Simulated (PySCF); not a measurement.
# The cost of calculations on PmN2H4

PmN2H4 has 7 atoms, and is taken here with a charge of +1 and with spin multiplicity 1. A run at the TPSSh level (81 basis functions) took 5.7 s in PySCF, on 2 threads of an Arm Neoverse V1, building on an earlier run. Every run below took under ten seconds.

Neighbour distances: Pm–N 2.13 Å, Pm–H 2.83 Å, N–H 1.02 Å. Single points with forces, run with PySCF 2.14.0. Settings: Pm lcecp-1-SVP with ECP50, N def2-SVP, H def2-SVP (81 functions); density fitting; 4 f electrons in the core, outside the multiplicity; started from an earlier run. Each one ran with 2 threads of an Arm Neoverse V1.

| Method | Energy (hartree) | HOMO–LUMO gap (eV) | Wall time |
| --- | --- | --- | --- |
| PBE | −145.65350 | 3.20 | 4.1 s |
| TPSSh | −145.77516 | 4.17 | 5.7 s |

No cost ratio is given, because of a start from an earlier run.

The TPSSh run was launched with `OMP_NUM_THREADS=2 python run.py`.

Times are wall-clock times, each measured once on a host shared with other jobs, which makes it rough. The results hold for the settings shown, and need not be converged.
